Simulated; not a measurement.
# Timings for C2H7NSi: LDA, CCSD(T) and more

C2H7NSi (SMILES C=CN[SiH3]) has 11 atoms, and is taken here as neutral and with spin multiplicity 1. A run at the CCSD(T)/def2-QZVPP level (451 basis functions) finished in 34 s, on one NVIDIA H100 GPU and 2 threads of an AMD EPYC 7R13 (Zen 3). Every run below took under a minute.

Neighbour distances include: Si–N 1.73 Å, C–N 1.38 Å, C–C 1.33 Å, Si–H 1.48 to 1.49 Å. Single points, computed with an electronic-structure code.

| Method | Basis | Energy (hartree) | Correlation energy (hartree) | HOMO–LUMO gap (eV) | Dipole (D) | Wall time | Hardware | Notes |
| --- | --- | --- | --- | --- | --- | --- | --- | --- |
| LDA | def2-TZVPP (233 functions) | −422.34436 | – | 4.45 | – | 1.4 s | 2 threads, AMD EPYC 7R13 (Zen 3) |  |
| BLYP-D4 | def2-TZVPP (233 functions) | −424.67432 | – | 4.48 | – | 2.2 s | 2 threads, AMD EPYC 7R13 (Zen 3) |  |
| B97M-V | def2-TZVPP (233 functions) | −424.64009 | – | 4.93 | – | 9.6 s | 2 threads, AMD EPYC 7R13 (Zen 3) |  |
| r²SCAN-D4 | def2-TZVPP (233 functions) | −424.61446 | – | 5.11 | 0.81 | 4.4 s | 2 threads, AMD EPYC 7R13 (Zen 3) | also forces |
| HSE06-D4 | def2-TZVPP (233 functions) | −424.42489 | – | 5.70 | – | 3.8 s | 2 threads, AMD EPYC 7R13 (Zen 3) |  |
| PBE0-D4 | def2-TZVPP (233 functions) | −424.43990 | – | 6.47 | – | 3.6 s | 2 threads, AMD EPYC 7R13 (Zen 3) |  |
| ωB97X-V | def2-TZVPP (233 functions) | −424.63432 | – | 10.72 | – | 7.5 s | 2 threads, AMD EPYC 7R13 (Zen 3) |  |
| B2PLYP | def2-TZVPP (233 functions) | −424.48244 | – | – | – | 6.5 s | 2 threads, AMD EPYC 7R13 (Zen 3) | 8 frozen orbitals |
| RPA@PBE | def2-TZVPP (233 functions) | −424.34332 | −1.13638 | – | – | 4.8 s | 2 threads, AMD EPYC 7R13 (Zen 3) | 8 frozen orbitals |
| CCSD(T) | def2-TZVPP (233 functions) | −423.99126 | −0.73652 | – | – | 3.6 s | 1 × NVIDIA H100 + 2 threads, AMD EPYC 7R13 (Zen 3) | 8 frozen orbitals |
| CCSD(T) | def2-QZVPP (451 functions) | −424.04674 | −0.77628 | – | – | 34 s | 1 × NVIDIA H100 + 2 threads, AMD EPYC 7R13 (Zen 3) | 8 frozen orbitals |

On like hardware and at like settings, ωB97X-V/def2-TZVPP took about 3.5 times as long as BLYP-D4/def2-TZVPP, and RPA@PBE/def2-TZVPP about 2.2 times. No ratio to BLYP-D4/def2-TZVPP is drawn for the other higher levels, because of different hardware or settings or possibly different loads on the hosts.

The CCSD(T)/def2-QZVPP run was launched with `dft run in.yaml --threads 2 --pin off --events-out ev --progress --plain --max-ram 22528MiB --backend cuda --devices 0, --max-vram 18GiB`.

Each time is the wall time of a single run on a host shared with other jobs, which makes it rough. Other jobs may have used the GPU too. The program was a development build of December 2026, and later builds may differ in speed. Unless noted, its times include a search for a lower state from other starts. Results belong to these settings; their convergence is not shown here.
